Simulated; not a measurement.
# Timings for RbYSe2O6: PBEsol and r²SCAN

The system is a periodic cell of composition RbYSe2O6. A run at the r²SCAN level (40 atoms, 2×4×3 k mesh) needed 2.2 min, on 4 threads of an Arm Neoverse V1.

Cell: 40 atoms, space group Pnma, edges of 13.759, 5.746 and 8.769 Å, angles of 90°, 17.33 Å³ per atom. Single points with forces, stress, populations and field gradients, computed with an electronic-structure code. Settings: a 2×4×3 k mesh; no spin polarisation. Each run used 4 threads of an Arm Neoverse V1.

| Method | Basis | Gap (eV) | Pressure (GPa) | Largest force (eV/Å) | Wall time | Notes |
| --- | --- | --- | --- | --- | --- | --- |
| PBEsol | PAW, 420 eV | 4.19 | −0.9 | 0.377 | 67 s |  |
| r²SCAN | PAW, 500 eV | 4.64 | −1.2 | 0.781 | 2.2 min | also fields on a grid |

No ratio is drawn from the two times, since the runs differ in settings.

The r²SCAN run was launched with `dft run input.yaml --threads 4 --pin off --max-ram 8192MiB --backend cpu --events-out ev --progress --plain --runs-dir out`.

Each time is the wall time of a single run on a host shared with other jobs, which makes it rough. The times of the program are those of a development build of December 2026. Gaps are read on the k mesh, which can miss the band edges. The results hold for the settings shown, and need not be converged.
